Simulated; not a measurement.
C3H3FSi at 11 levels of theory: results, times and hardware

C3H3FSi has 8 atoms, and is taken here as neutral and with spin multiplicity 1. A run at the CCSD(T)/def2-TZVPP level (208 basis functions) finished in 2.0 min, on 2 threads of an Arm Neoverse V1.

Neighbour distances include: Si–C 1.88 to 1.93 Å, C–F 1.34 Å, C–C 1.33 to 1.34 Å, Si–H 1.47 to 1.48 Å. Single points, computed with an electronic-structure code. Hardware for each run: 2 threads of an Arm Neoverse V1.

Method     Basis                       Energy (hartree)  Correlation energy (hartree)  HOMO–LUMO gap (eV)  Dipole (D)  Wall time  Notes
LDA        def2-TZVPP (208 functions)  −502.53533        –                             2.36                –           1.7 s
revPBE-D4  def2-TZVPP (208 functions)  −505.29304        –                             2.45                –           2.9 s
B97M-V     def2-TZVPP (208 functions)  −505.29038        –                             2.91                –           14 s
r²SCAN-D4  def2-TZVPP (208 functions)  −505.25873        –                             2.78                2.15        7.5 s      also forces
BHLYP-D4   def2-TZVPP (208 functions)  −505.27844        –                             6.57                –           4.1 s
HSE06-D4   def2-TZVPP (208 functions)  −505.01904        –                             3.71                –           4.2 s
PBE0-D4    def2-TZVPP (208 functions)  −505.03609        –                             4.49                –           3.9 s
PBE-QIDH   def2-TZVPP (208 functions)  −504.90661        –                             –                   –           8.5 s      9 frozen orbitals
MP2        def2-QZVPP (388 functions)  −504.54960        −0.89564                      –                   –           30 s       9 frozen orbitals
RPA@PBE    def2-TZVPP (208 functions)  −504.90387        −1.33112                      –                   –           8.0 s      9 frozen orbitals
CCSD(T)    def2-TZVPP (208 functions)  −504.53196        −0.89654                      –                   –           2.0 min    9 frozen orbitals

At the same numerical settings on the same kind of machine, PBE-QIDH/def2-TZVPP took about 5.0 times as long as LDA/def2-TZVPP, RPA@PBE/def2-TZVPP about 4.7 times and CCSD(T)/def2-TZVPP about 71 times. No ratio to LDA/def2-TZVPP is drawn for r²SCAN-D4/def2-TZVPP or MP2/def2-QZVPP, since the runs differ in settings.

The CCSD(T)/def2-TZVPP run was launched with:
    dft run in.yaml --threads 2 --pin off --events-out ev --progress --plain --max-ram 4352MiB

Each time is the wall time of a single run on a shared host, where other jobs can slow it. The program was a development build of December 2026, and later builds may differ in speed. Unless noted, its times include a search for a lower state from other starts. Results belong to these settings; their convergence is not shown here.
